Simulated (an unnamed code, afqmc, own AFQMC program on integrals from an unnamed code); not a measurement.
How long does AFQMC/CISD take for TiOCl?

TiOCl has 3 atoms, and is taken here as neutral and with spin multiplicity 4, which need not be its ground state. A run at the AFQMC/CISD/def2-TZVP level (113 basis functions) needed 12 min in afqmc, on one NVIDIA H100 GPU and 2 threads of an AMD EPYC 7R13 (Zen 3), building on an earlier run.

Neighbour distances: Ti–Cl 2.22 Å, Ti–O 1.87 Å. Single points, computed with the unnamed code. Settings: unrestricted.

Method   Basis                       Energy (hartree)  Correlation energy (hartree)  Hardware                                           Notes
PBE      def2-TZVP (113 functions)   −1384.42818       –                             1 thread, AMD EPYC 7R13 (Zen 3)
r²SCAN   def2-TZVP (113 functions)   −1384.82525       –                             1 thread, AMD EPYC 7R13 (Zen 3)
B3LYP    def2-TZVP (113 functions)   −1384.95019       –                             1 thread, AMD EPYC 7R13 (Zen 3)
PBE0     def2-TZVP (113 functions)   −1384.48511       –                             1 thread, AMD EPYC 7R13 (Zen 3)
ωB97M-V  def2-TZVP (113 functions)   −1384.81504       –                             1 thread, AMD EPYC 7R13 (Zen 3)
B2PLYP   def2-TZVP (113 functions)   −1384.48693       –                             1 thread, AMD EPYC 7R13 (Zen 3)                    15 frozen orbitals
CCSD(T)  def2-QZVPP (220 functions)  −1383.46303       −0.53432                      1 × NVIDIA H100 + 1 thread, AMD EPYC 7R13 (Zen 3)  15 frozen orbitals

No ratio to PBE/def2-TZVP is drawn for the higher levels, because of different hardware or settings or searches for a lower state.

The geometry is the same as above. Single point, computed with afqmc (an in-house AFQMC program). Settings: def2-TZVP (113 functions); unrestricted; 17 correlated electrons; integrals made beforehand. AFQMC/CISD (phaseless, with the CISD trial state; statistical error 0.19 millihartree; time includes a release of the constraint) took 12 min on one NVIDIA H100 GPU and 2 threads of an AMD EPYC 7R13 (Zen 3). Result: energy −1383.37731 hartree.

Neighbour distances at the start: Ti–Cl 2.15 Å, Ti–O 1.59 Å. Geometry optimisation, computed with the unnamed code. Settings: def2-SVP (63 functions); unrestricted; PBE0 on one NVIDIA H100 GPU and 1 thread of an AMD EPYC 7R13 (Zen 3). Result: energy −1384.11987 hartree, dipole 2.20 D.

A busy host probably lengthened the run of PBE0.

The AFQMC/CISD/def2-TZVP run was launched with:
    afqmc ham --method phaseless --trial cisd --walkers 1600 --populations 20 --least-time 60 --time-step 0.005 --steps-per-block 50 --equilibration-blocks 40 --max-blocks 4000 --target-error 0.00024 --factor-cut 1e-05 --start spin_pure --seed 6856 --release-times 0.24,0.6,1.2,1.8,2.6 --release-step 0.04 --release-every 4 --taylor-order 6

Each time is the wall time of a single run on a host shared with other jobs, which makes it rough. Other jobs may have used the GPU too. Results belong to these settings; their convergence is not shown here.
